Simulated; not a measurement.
The cost of calculations on Si3NH3

Si3NH3 has 7 atoms, and is taken here as neutral and with spin multiplicity 1. A run at the CCSD(T)/def2-TZVP level (160 basis functions) finished in 26 s, on 2 threads of an Intel Xeon Platinum 8488C (Sapphire Rapids). Every run below took under a minute.

Neighbour distances: Si–Si 2.36 to 2.59 Å, Si–N 1.64 to 2.27 Å, Si–H 1.49 to 1.53 Å. Single points, run with an electronic-structure code. Each one ran with 2 threads of an Intel Xeon Platinum 8488C (Sapphire Rapids).

Method   Basis                       Energy (hartree)  Correlation energy (hartree)  HOMO–LUMO gap (eV)  Dipole (D)  Wall time  Notes
PBE0     def2-TZVPD (193 functions)  −924.61691        –                             4.42                0.69        7.8 s      also forces
CCSD(T)  def2-TZVP (160 functions)   −923.58805        −0.59673                      –                   –           26 s       16 frozen orbitals

No ratio is drawn from the two times, since the runs differ in settings.

The CCSD(T)/def2-TZVP run was launched with:
    dft run input.yaml --threads 2 --pin off --max-ram 4350MiB --events-out events.jsonl --progress --plain --runs-dir runs

Times are wall-clock times, each measured once on a shared host, where other jobs can slow it. The program was a development build of December 2026, and later builds may differ in speed. Unless noted, its times include a search for a lower state from other starts. The results hold for the settings shown, and need not be converged.
